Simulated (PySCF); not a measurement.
# The cost of calculations on C7H5NS

C7H5NS (SMILES c1cc2ccsc2cn1) has 14 atoms, and is taken here as neutral and with spin multiplicity 1. An NMR calculation at the PBE0/pcSseg-1 level (185 basis functions) took 45 s in PySCF, on 1 thread of an Intel Xeon Platinum 8375C (Ice Lake). Every run below took under a minute.

Neighbour distances: C–S 1.73 to 1.74 Å, C–N 1.31 to 1.33 Å, C–C 1.35 to 1.43 Å, C–H 1.07 to 1.08 Å. NMR calculations, run with PySCF 2.14.0 (with in-house routines). Settings: density fitting. Each run used 1 thread of an Intel Xeon Platinum 8375C (Ice Lake).

| Method | Basis | Mean C shielding (ppm) | Mean H shielding (ppm) | HOMO–LUMO gap (eV) | Wall time | Notes |
| --- | --- | --- | --- | --- | --- | --- |
| LDA | STO-3G (54 functions) | 120.9 | 24.92 | 3.33 | 5.7 s |  |
| BP86 | pcSseg-1 (185 functions) | 44.6 | 23.55 | 3.75 | 31 s | also field gradients and a triplet excitation |
| PBE0 | pcSseg-1 (185 functions) | 46.6 | 23.43 | 5.52 | 45 s | also field gradients and fields on a grid |

No ratio to LDA/STO-3G is drawn for PBE0/pcSseg-1, since the runs differ in settings.

Times are wall-clock times, each measured once on a shared host, where other jobs can slow it. Results belong to these settings; their convergence is not shown here.
